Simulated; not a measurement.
# Zn32HSe32: results and run times by method

The system is a supercell of composition Zn32HSe32 with a charge of −1 per cell. A run at the HSE06 level (65 atoms, 1×1×1 shifted k mesh) needed 61 s, on one NVIDIA GB300 GPU and 8 threads of an Arm Neoverse V2.

Cell: 65 atoms, edges of 11.267 Å, angles of 90°, 22.00 Å³ per atom. Single points with forces, populations and analysis of states, run with an electronic-structure code. Settings: a 1×1×1 shifted k mesh; no spin polarisation; symmetry off.

| Method | Basis | Gap (eV) | Largest force (eV/Å) | Wall time | Hardware |
| --- | --- | --- | --- | --- | --- |
| PBE | PAW, 420 eV | 2.16 | 0.093 | 10 s | 1 × NVIDIA H100 + 2 threads, AMD EPYC 7R13 (Zen 3) |
| r²SCAN | PAW, 500 eV | 2.63 | 0.120 | 22 s | 1 × NVIDIA H100 + 2 threads, AMD EPYC 7R13 (Zen 3) |
| HSE06 | PAW, 420 eV | 3.25 | 0.041 | 61 s | 1 × NVIDIA GB300 + 8 threads, Arm Neoverse V2 |

No ratio to PBE is drawn for r²SCAN or HSE06, since the runs differ in hardware or settings. From PBE to HSE06 the gap goes from 2.16 to 3.25 eV.

The HSE06 run was launched with `dft run in.yaml --threads 8 --pin off --max-ram 118750MiB --runs-dir r --events-out ev --progress --plain --backend cuda --devices 0,`.

Each time is the wall time of a single run on a shared host, where other jobs can slow it. Other jobs may have used the GPU too. The times of the program are those of a development build of December 2026. Gaps lie between the cell's highest filled and lowest empty level on the k mesh. The results hold for the settings shown, and need not be converged.
